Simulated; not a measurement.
# What PBE and ωB97 cost for CH6FNSSi

CH6FNSSi (SMILES N[SiH2]C(F)S) has 11 atoms, and is taken here as neutral and with spin multiplicity 3, which need not be its ground state. A run at the ωB97/def2-TZVPD level (257 basis functions) needed 21 s, on 4 threads of an Intel Xeon 6975P-C (Granite Rapids). Every run below took under a minute.

Neighbour distances include: C–S 1.79 Å, Si–N 1.71 Å, Si–C 1.90 Å, C–F 1.40 Å. Single points, computed with an electronic-structure code. Settings: unrestricted. Hardware for each run: 4 threads of an Intel Xeon 6975P-C (Granite Rapids).

| Method | Basis | Energy (hartree) | Dipole (D) | Wall time | Notes |
| --- | --- | --- | --- | --- | --- |
| PBE | 6-31++G** (134 functions) | −883.26477 | – | 7.0 s |  |
| r²SCAN | 6-31G (65 functions) | −883.47238 | 1.89 | 7.0 s | also forces |

No ratio is drawn from the two times, since the runs differ in settings.

Another geometry was used too. Neighbour distances include: C–S 1.65 Å, Si–N 1.63 Å, Si–C 2.29 Å, C–F 1.46 Å. The geometry need not be a minimum. Single point, run with an electronic-structure code. Settings: def2-TZVPD (257 functions); unrestricted. ωB97 took 21 s on 4 threads of an Intel Xeon 6975P-C (Granite Rapids). Result: energy −883.81278 hartree.

The ωB97/def2-TZVPD run was launched with `dft run in.yaml --threads 4 --pin off --events-out ev --progress --plain --max-ram 10444MiB`.

Each time is the wall time of a single run on a shared host, where other jobs can slow it. The times of the program are those of a development build of December 2026. Unless noted, its times include a search for a lower state from other starts. The results hold for the settings shown, and need not be converged.
